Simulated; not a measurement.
InH4O3F at 2 levels of theory: results, times and hardware

InH4O3F has 9 atoms, and is taken here as neutral and with spin multiplicity 1. A geometry optimisation at the B3LYP-D4/def2-SVP level (102 basis functions) finished in 83 s, on 2 threads of an Arm Neoverse V1. Every run below took under five minutes.

Neighbour distances at the start: In–O 2.00 to 2.01 Å, F–H 0.93 Å, O–H 0.97 Å. No bond of normal length joins InH3O3 and HF, which come within 2.20 Å. Geometry optimisation, computed with an electronic-structure code. Settings: def2-SVP (102 functions); core potential. B3LYP-D4 took 83 s on 2 threads of an Arm Neoverse V1. Result: energy −517.93287 hartree, dipole 2.64 D.

Neighbour distances at the start: In–O 2.01 to 2.03 Å, F–H 0.94 Å, O–H 0.98 Å. No bond of normal length joins InH3O3 and HF, which come within 2.20 Å. Geometry optimisation, run with an electronic-structure code. Settings: def2-SVP (102 functions); core potential. PBE-D4 took 39 s on 2 threads of an Arm Neoverse V2. Result: energy −517.53649 hartree, dipole 2.35 D.

The B3LYP-D4 run was launched with:
    dft run input.yaml --threads 2 --pin off --max-ram 3072MiB --backend cpu --events-out ev --progress --plain --runs-dir out

Each time is the wall time of a single run on a shared host, where other jobs can slow it. The times of the program are those of a development build of December 2026. Unless noted, its times include a search for a lower state from other starts. The results hold for the settings shown, and need not be converged.
